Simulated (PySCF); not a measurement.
# The cost of calculations on C2H8F2OSi2

C2H8F2OSi2 (SMILES C[SiH](F)O[SiH](C)F) has 15 atoms, and is taken here as neutral and with spin multiplicity 1. An NMR calculation at the PBE0/pcSseg-1 level (173 basis functions) needed 18 s in PySCF, on 1 thread of an Arm Neoverse V1.

Neighbour distances include: Si–F 1.62 Å, Si–O 1.65 Å, Si–C 1.85 Å, Si–H 1.49 Å. NMR calculations, computed with PySCF 2.14.0 (with in-house routines). Settings: pcSseg-1 (173 functions); density fitting. Each one ran with 1 thread of an Arm Neoverse V1.

| Method | Mean C shielding (ppm) | Mean H shielding (ppm) | HOMO–LUMO gap (eV) | Wall time |
| --- | --- | --- | --- | --- |
| LC-ωPBE | 187.8 | 29.82 | 15.10 | 34 s |
| PBE0 | 184.3 | 29.75 | 10.05 | 18 s |

Times are wall-clock times, each measured once on a shared host, where other jobs can slow it. Results belong to these settings; their convergence is not shown here.
